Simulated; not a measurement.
# CHNaSiTe at 3 levels of theory: results, times and hardware

CHNaSiTe has 5 atoms, and is taken here as neutral and with spin multiplicity 1. A run at the CCSD(T)/def2-TZVP level (156 basis functions) needed 1.9 min, on 1 thread of an Arm Neoverse V1.

Neighbour distances include: Si–Te 2.72 Å, Na–Te 2.86 Å, C–Te 2.26 Å, Na–Si 3.18 Å. Single points, run with an electronic-structure code. Settings: core potential. Each one ran with 1 thread of an Arm Neoverse V1.

| Method | Basis | Energy (hartree) | Correlation energy (hartree) | HOMO–LUMO gap (eV) | Dipole (D) | Wall time | Notes |
| --- | --- | --- | --- | --- | --- | --- | --- |
| PBE0 | def2-TZVPD (183 functions) | −758.26516 | – | 3.25 | 7.19 | 13 s | also forces |
| CCSD(T) | def2-TZVP (156 functions) | −757.15781 | −0.92660 | – | – | 1.9 min | 11 frozen orbitals |

No ratio is drawn from the two times, since the runs differ in settings.

Another geometry was used too. Neighbour distances include: Si–Te 2.54 Å, Na–Te 2.92 Å, C–Te 2.33 Å, Na–Si 3.20 Å. Single point, computed with an electronic-structure code. Settings: def2-SVP (78 functions); no search from other starts; core potential. r²SCAN-D4 took 3.6 s on 1 thread of an Arm Neoverse V1. Result: energy −758.32741 hartree.

The CCSD(T)/def2-TZVP run was launched with `dft run input.yaml --threads 1 --pin off --max-ram 2610MiB --events-out events.jsonl --progress --plain --runs-dir runs`.

Times are wall-clock times, each measured once on a host shared with other jobs, which makes it rough. The program was a development build of December 2026, and later builds may differ in speed. Unless noted, its times include a search for a lower state from other starts. Results belong to these settings; their convergence is not shown here.
